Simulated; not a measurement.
# Mg2SeS at 2 levels of theory: results, times and hardware

The system is a crystal of composition Mg2SeS. A run at the r²SCAN level (8 atoms, 6×6×6 k mesh) took 37 s, on 2 threads of an Arm Neoverse V1. Every run below took under a minute.

Cell: 8 atoms, space group I-42d, edges of 7.101 Å, angles of 131.7°, 131.7° and 70.6°, 24.42 Å³ per atom. Single points with forces, stress and bands on a path, computed with an electronic-structure code. Settings: a 6×6×6 k mesh; no spin polarisation. Each one ran with 2 threads of an Arm Neoverse V1.

| Method | Basis | Gap (eV) | Pressure (GPa) | Largest force (eV/Å) | Wall time |
| --- | --- | --- | --- | --- | --- |
| PBE | PAW, 420 eV | 2.96 | 1.1 | 0.030 | 16 s |
| r²SCAN | PAW, 500 eV | 3.63 | 0.0 | 0.001 | 37 s |

No cost ratio is given, since the runs differ in settings.

The r²SCAN run was launched with `dft run input.yaml --threads 2 --pin off --max-ram 3686MiB --backend cpu --events-out ev --progress --plain --runs-dir out`.

Times are wall-clock times, each measured once on a shared host, where other jobs can slow it. The times of the program are those of a development build of December 2026. Gaps are read on the k mesh, which can miss the band edges. The results hold for the settings shown, and need not be converged.
